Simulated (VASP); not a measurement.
# What PBE and r²SCAN cost for Rb2PdBrCl6

The system is a supercell of composition Rb2PdBrCl6. A run at the r²SCAN level (10 atoms, 3×3×3 shifted k mesh) finished in 17 min in VASP, with 1 MPI rank on an AMD EPYC (Zen 3).

Cell: 10 atoms, edges of 7.483, 7.579 and 7.521 Å, angles of 59°, 60.1° and 60.4°, 30.03 Å³ per atom. Single point with forces and stress, run with VASP 6.6.1. Settings: plane waves to 520 eV with PAW (Br, Cl, Pd, Rb_sv); a 3×3×3 k mesh; no spin polarisation. PBE took 4.2 min with 1 MPI rank on an Intel Xeon 6975P-C (Granite Rapids). Result: no gap, pressure 1.7 GPa, largest force 2.974 eV/Å.

The forces show that the atoms are well away from equilibrium.

Another structure of this composition: 10 atoms, edges of 7.087, 6.986 and 7.187 Å, angles of 59.5°, 59.4° and 60.4°, 25.01 Å³ per atom. Single point with forces, stress and fields on a grid, computed with VASP 6.6.1. Settings: plane waves to 440 eV with PAW (Br, Cl, Pd, Rb_sv); a 3×3×3 shifted k mesh; no spin polarisation. r²SCAN took 17 min with 1 MPI rank on an AMD EPYC (Zen 3). Result: no gap, pressure 7.3 GPa, largest force 4.816 eV/Å.

The forces show that the atoms are well away from equilibrium. The time of r²SCAN includes a first step with PBE, which took 4.8 min.

Each step of the r²SCAN run was launched with `mpirun -np 1 vasp_std > vasp.out`.

Each time is the wall time of a single run on a host shared with other jobs, which makes it rough. Results belong to these settings; their convergence is not shown here.
